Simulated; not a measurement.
# C2H8AlB at 3 levels of theory: results, times and hardware

C2H8AlB has 12 atoms, and is taken here as neutral and with spin multiplicity 1. A run at the CCSD(T)/def2-SVP level (100 basis functions) took 17 s, on 1 thread of an Intel Xeon 6975P-C (Granite Rapids). Every run below took under a minute.

Neighbour distances include: Al–C 2.14 Å, Al–B 2.17 Å, C–C 1.55 Å, B–C 1.54 to 1.74 Å. Single points, computed with an electronic-structure code. Each run used 1 thread of an Intel Xeon 6975P-C (Granite Rapids).
- MP2 (def2-TZVPP, 247 functions; 8 frozen orbitals): 15 s; energy −347.56686 hartree, correlation energy −0.56210 hartree
- CCSD(T) (def2-SVP, 100 functions; 8 frozen orbitals): 17 s; energy −347.34120 hartree, correlation energy −0.53319 hartree

No ratio is drawn from the two times, since the runs differ in settings.

Another geometry was used too. Neighbour distances include: Al–C 2.13 Å, Al–B 2.20 Å, C–C 1.53 Å, B–C 1.55 to 1.79 Å. Single point, run with an electronic-structure code. Settings: def2-SVP (100 functions); no search from other starts. r²SCAN-D4 took 1.6 s on 1 thread of an Intel Xeon 6975P-C (Granite Rapids). Result: energy −348.02408 hartree.

The CCSD(T)/def2-SVP run was launched with `dft run input.yaml --threads 1 --pin off --max-ram 2610MiB --events-out events.jsonl --progress --plain --runs-dir runs`.

Each time is the wall time of a single run on a shared host, where other jobs can slow it. The program was a development build of December 2026, and later builds may differ in speed. Unless noted, its times include a search for a lower state from other starts. Results belong to these settings; their convergence is not shown here.
